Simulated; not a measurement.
# Timings for Sn3H6: PBE, PBE0 and more

Sn3H6 has 9 atoms, and is taken here as neutral and with spin multiplicity 3, which need not be its ground state. A run at the PBE0-D4/def2-TZVP level (186 basis functions) needed 30 s, on 4 threads of an Arm Neoverse N1.

Neighbour distances: Sn–Sn 2.81 Å, Sn–H 1.71 Å. Single points, computed with an electronic-structure code. Settings: def2-TZVP (186 functions); unrestricted; no search from other starts; core potential. Each one ran with 4 threads of an Arm Neoverse N1.
- PBE-D4 (started from an earlier run): 17 s; energy −646.34381 hartree
- r²SCAN-D4 (started from an earlier run): 41 s; energy −646.59402 hartree
- PBE0-D4: 30 s; energy −646.37158 hartree

No ratio to PBE-D4 is drawn for r²SCAN-D4 or PBE0-D4, because of different settings or a start from an earlier run.

The PBE0-D4 run was launched with `dft run in.yaml --threads 4 --pin off --events-out ev --progress --plain --max-ram 3916MiB`.

Each time is the wall time of a single run on a host shared with other jobs, which makes it rough. The times of the program are those of a development build of December 2026. Results belong to these settings; their convergence is not shown here.
